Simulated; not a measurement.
# InCl: results and run times by method

The system is a crystal of composition InCl. A relaxation of cell and atoms at the r²SCAN+rVV10 level (4 atoms, 8×8×8 k mesh) took 2.6 min, on 2 threads of an Arm Neoverse V1. Every run below took under five minutes.

Starting cell: 4 atoms, space group I4/mmm, edges of 7.667 Å, angles of 147.6°, 147.6° and 46.5°, 32.28 Å³ per atom. Relaxation of cell and atoms, computed with an electronic-structure code. Further output: fields on a grid. Settings: plane waves to 500 eV with PAW; an 8×8×8 k mesh; no spin polarisation. r²SCAN+rVV10 took 2.6 min on 2 threads of an Arm Neoverse V1. Result: relaxed volume 32.99 Å³/atom, gap 1.97 eV.

Starting cell: 6 atoms, space group I4/mmm, edges of 6.684 Å, angles of 122.8°, 122.8° and 85.2°, 33.57 Å³ per atom. Relaxation of cell and atoms, run with an electronic-structure code. Settings: plane waves to 420 eV with PAW; a 4×4×4 k mesh; no spin polarisation. PBE took 22 s on 1 thread of an AMD EPYC 9R45 (Zen 5). Result: relaxed volume 36.55 Å³/atom, gap 0.29 eV.

The r²SCAN+rVV10 run was launched with `dft run input.yaml --threads 2 --pin off --max-ram 2211MiB --backend cpu --events-out ev --progress --plain --runs-dir out`.

Times are wall-clock times, each measured once on a shared host, where other jobs can slow it. The program was a development build of December 2026, and later builds may differ in speed. Gaps are read on the k mesh, which can miss the band edges. Results belong to these settings; their convergence is not shown here.
